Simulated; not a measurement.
# ZrSi2H6O5 at 3 levels of theory: results, times and hardware

ZrSi2H6O5 has 14 atoms, and is taken here with a charge of +1 and with spin multiplicity 2. A run at the PBE0-D4/def2-TZVP level (305 basis functions) needed 35 s, on 4 threads of an Arm Neoverse V1. Every run below took under a minute.

Neighbour distances include: Zr–Si 3.36 Å, Zr–O 1.93 to 1.97 Å, Si–O 1.66 to 1.67 Å, Si–H 1.49 Å. Single points, computed with an electronic-structure code. Settings: def2-TZVP (305 functions); unrestricted; no search from other starts; core potential. Each one ran with 4 threads of an Arm Neoverse V1.
- PBE-D4 (started from an earlier run): 13 s; energy −1005.41262 hartree
- PBE0-D4: 35 s; energy −1005.40773 hartree
- r²SCANh-D4 (started from an earlier run): 45 s; energy −1005.82500 hartree

No ratio to PBE-D4 is drawn for PBE0-D4 or r²SCANh-D4, because of different settings or a start from an earlier run.

The PBE0-D4 run was launched with `dft run in.yaml --threads 4 --pin off --events-out ev --progress --plain --max-ram 4787MiB`.

Each time is the wall time of a single run on a host shared with other jobs, which makes it rough. The times of the program are those of a development build of December 2026. The results hold for the settings shown, and need not be converged.
